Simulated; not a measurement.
# Cd2ZnS3 at 3 levels of theory: results, times and hardware

The system is a crystal of composition Cd2ZnS3. A run at the r²SCAN level (6 atoms, 10×10×10 k mesh) finished in 24 s, on 4 threads of an Intel Xeon 6975P-C (Granite Rapids), building on an earlier run.

Cell: 6 atoms, space group I-4m2, edges of 9.191 Å, angles of 154.5°, 154.5° and 36.4°, 23.94 Å³ per atom. Single points, run with an electronic-structure code. Settings: no spin polarisation. Each run used 4 threads of an Intel Xeon 6975P-C (Granite Rapids).

| Method | Basis | k mesh | Gap (eV) | Pressure (GPa) | Largest force (eV/Å) | Wall time | Notes |
| --- | --- | --- | --- | --- | --- | --- | --- |
| LDA | PAW, 420 eV | 10×10×10 | 0.96 | −5.2 | 0.035 | 46 s | also forces, stress, bands on a path, DOS, Bader charges, populations and fields on a grid |
| PBE | PAW, 420 eV | 6×6×6 | 1.23 | 0.0 | 0.000 | 3.0 s | also forces and stress |
| r²SCAN | PAW, 500 eV | 10×10×10 | 1.70 | – | – | 24 s | started from an earlier run; also bands on a path |

No ratio to PBE is drawn for r²SCAN, since the runs differ in settings.

The r²SCAN run was launched with `dft run input.yaml --threads 4 --pin off --max-ram 8192MiB --backend cpu --events-out ev --progress --plain --runs-dir out`.

Times are wall-clock times, each measured once on a shared host, where other jobs can slow it. The program was a development build of December 2026, and later builds may differ in speed. Gaps are read on the k mesh, which can miss the band edges. The results hold for the settings shown, and need not be converged.
